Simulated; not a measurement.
# C4H12AgOP at 7 levels of theory: results, times and hardware

C4H12AgOP has 19 atoms, and is taken here with a charge of +1 and with spin multiplicity 2. A run at the MP2/def2-QZVPP level (803 basis functions) needed 17 s, on one NVIDIA H100 GPU and 4 threads of an AMD EPYC 7R13 (Zen 3). Every run below took under a minute.

Neighbour distances include: Ag–P 2.29 Å, Ag–O 1.99 Å, C–P 1.82 Å, C–O 1.38 Å. Single points, run with an electronic-structure code. Settings: unrestricted; core potential. Each one ran with one NVIDIA H100 GPU and 4 threads of an AMD EPYC 7R13 (Zen 3).

| Method | Basis | Energy (hartree) | Correlation energy (hartree) | Wall time | Notes |
| --- | --- | --- | --- | --- | --- |
| PBE-D4 | def2-TZVPP (421 functions) | −722.64970 | – | 14 s |  |
| r²SCAN-D4 | def2-TZVPP (421 functions) | −722.98542 | – | 13 s |  |
| B3LYP-D4 | def2-TZVPP (421 functions) | −723.19377 | – | 10 s |  |
| PBE0-D4 | def2-TZVPP (421 functions) | −722.68563 | – | 8.0 s |  |
| ωB97M-V | def2-TZVPP (421 functions) | −722.86627 | – | 20 s |  |
| B2PLYP | def2-TZVPP (421 functions) | −722.66500 | – | 23 s | 10 frozen orbitals |
| MP2 | def2-TZVPP (421 functions) | −721.82414 | −1.74921 | 8.0 s | 10 frozen orbitals |
| MP2 | def2-QZVPP (803 functions) | −722.00408 | −1.90594 | 17 s | 10 frozen orbitals |

No ratio to PBE-D4/def2-TZVPP is drawn for the higher levels, because of different settings or searches for a lower state.

The MP2/def2-QZVPP run was launched with `dft run in.yaml --threads 4 --pin off --events-out ev --progress --plain --max-ram 66560MiB --backend cuda --devices 0, --max-vram 37GiB`.

Each time is the wall time of a single run on a host shared with other jobs, which makes it rough. Other jobs may have used the GPU too. The times of the program are those of a development build of December 2026. Unless noted, its times include a search for a lower state from other starts. Results belong to these settings; their convergence is not shown here.
